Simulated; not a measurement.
# How long does PBE0 take for C6H3FN2?

C6H3FN2 (SMILES C#Cc1cncc(F)n1) has 12 atoms, and is taken here as neutral and with spin multiplicity 3, which need not be its ground state. A run at the PBE0/def2-SVPD level (207 basis functions) took 13 s, on 2 threads of an Intel Xeon 6975P-C (Granite Rapids). Every run below took under a minute.

Neighbour distances: C–F 1.32 Å, C–N 1.30 to 1.34 Å, C–C 1.21 to 1.43 Å, C–H 1.08 to 1.09 Å. Single point, run with an electronic-structure code. Settings: def2-SVPD (207 functions); unrestricted. PBE0 took 13 s on 2 threads of an Intel Xeon 6975P-C (Granite Rapids). Result: energy −438.79104 hartree.

Another geometry was used too. Neighbour distances: C–F 1.34 Å, C–N 1.31 to 1.33 Å, C–C 1.20 to 1.41 Å, C–H 1.05 to 1.08 Å. Single point, computed with an electronic-structure code. Settings: def2-SVP (141 functions); unrestricted; no search from other starts. r²SCAN-D4 took 4.2 s on 2 threads of an Intel Xeon 6975P-C (Granite Rapids). Result: energy −439.02194 hartree.

The PBE0/def2-SVPD run was launched with `dft run input.yaml --threads 2 --pin off --max-ram 5220MiB --events-out events.jsonl --progress --plain --runs-dir runs`.

Times are wall-clock times, each measured once on a host shared with other jobs, which makes it rough. The times of the program are those of a development build of December 2026. Unless noted, its times include a search for a lower state from other starts. Results belong to these settings; their convergence is not shown here.
